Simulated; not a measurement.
How long does r²SCAN take for MgGaSiH4?

MgGaSiH4 has 7 atoms, and is taken here with a charge of −1 and with spin multiplicity 1. A run at the r²SCAN-D4/def2-SVPD level (115 basis functions) took 2.0 s, on 2 threads of an Arm Neoverse V2.

Neighbour distances: Ga–Si 2.61 Å, Mg–Si 2.47 Å, Si–H 1.56 Å, Mg–H 1.69 Å. No bond of normal length joins MgGaSiH2, H and H, which come within 2.36 Å. Single points, run with an electronic-structure code. Hardware for each run: 2 threads of an Arm Neoverse V2.

Method     Basis                      Energy (hartree)  Wall time  Notes
r²SCAN-D4  def2-SVPD (115 functions)  −2416.27863       2.0 s      no search from other starts
HF         STO-3G (40 functions)      −2385.44118       0.50 s

No cost ratio is given, since the runs differ in settings.

The r²SCAN-D4/def2-SVPD run was launched with:
    dft run input.yaml --threads 2 --pin off --max-ram 4350MiB --events-out events.jsonl --progress --plain --runs-dir runs

Times are wall-clock times, each measured once on a host shared with other jobs, which makes it rough. The times of the program are those of a development build of December 2026. Unless noted, its times include a search for a lower state from other starts. Results belong to these settings; their convergence is not shown here.
